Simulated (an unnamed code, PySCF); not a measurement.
The cost of calculations on C3H9O2PSi

C3H9O2PSi (SMILES P[SiH]1OCCCO1) has 16 atoms, and is taken here as neutral and with spin multiplicity 1. A run at the CCSD(T)/def2-SVP level (151 basis functions) finished in 32 s in the unnamed code, on 4 threads of an Arm Neoverse V2.

Neighbour distances include: Si–P 2.22 Å, Si–O 1.63 Å, C–O 1.40 Å, C–C 1.52 Å. TDDFT calculations with polarisability, computed with PySCF 2.14.0 (with in-house routines). Settings: density fitting.

Method  Basis                      Lowest singlet excitation (eV)  HOMO–LUMO gap (eV)  Notes
KT2     pcSseg-0 (89 functions)    6.24                            6.09                3 singlets and 2 triplets
PBE0    def2-SVPD (226 functions)  6.52                            7.70                6 singlets and 2 triplets; also fields on a grid

Another geometry was used too. Neighbour distances include: Si–P 2.24 Å, Si–O 1.66 Å, C–O 1.41 Å, C–C 1.52 Å. Single points, run with the unnamed code. Hardware for each run: 4 threads of an Arm Neoverse V2.

Method   Basis                       Energy (hartree)  Correlation energy (hartree)  Wall time  Notes
MP2      def2-TZVPP (365 functions)  −899.70756        −1.24749                      9.9 s      15 frozen orbitals
CCSD(T)  def2-SVP (151 functions)    −899.01102        −1.09643                      32 s       15 frozen orbitals

No cost ratio is given, since the runs differ in settings.

Neighbour distances include: Si–P 2.22 Å, Si–O 1.63 Å, C–O 1.40 Å, C–C 1.52 Å. Single point, run with the unnamed code. Settings: def2-SVP (151 functions); no search from other starts. r²SCAN-D4 took 2.0 s on 4 threads of an Arm Neoverse V2. Result: energy −900.49527 hartree.

The CCSD(T)/def2-SVP run was launched with:
    dft run input.yaml --threads 4 --pin off --max-ram 7830MiB --events-out events.jsonl --progress --plain --runs-dir runs

Times are wall-clock times, each measured once on a host shared with other jobs, which makes it rough. The unnamed code was a development build of December 2026, and later builds may differ in speed. Unless noted, its times include a search for a lower state from other starts. Results belong to these settings; their convergence is not shown here.
